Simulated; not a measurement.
CH5GaOTe at 2 levels of theory: results, times and hardware

CH5GaOTe (SMILES C[O+]1[GaH2-][Te]1) has 9 atoms, and is taken here as neutral and with spin multiplicity 1. A run at the r²SCAN-D4/def2-SVP level (111 basis functions) took 2.1 s, on 2 threads of an Arm Neoverse V2. Every run below took under ten seconds.

Neighbour distances include: Ga–Te 2.58 Å, Te–O 2.20 Å, Ga–O 1.95 Å, C–O 1.41 Å. Single points, run with an electronic-structure code. Each run used 2 threads of an Arm Neoverse V2.

Method     Basis                     Energy (hartree)  Wall time  Notes
r²SCAN-D4  def2-SVP (111 functions)  −2308.89438       2.1 s      no search from other starts; core potential
HF         STO-3G (60 functions)     −8562.18773       0.58 s

No cost ratio is given, since the runs differ in settings.

The r²SCAN-D4/def2-SVP run was launched with:
    dft run input.yaml --threads 2 --pin off --max-ram 4350MiB --events-out events.jsonl --progress --plain --runs-dir runs

Times are wall-clock times, each measured once on a shared host, where other jobs can slow it. The times of the program are those of a development build of December 2026. Unless noted, its times include a search for a lower state from other starts. The results hold for the settings shown, and need not be converged.
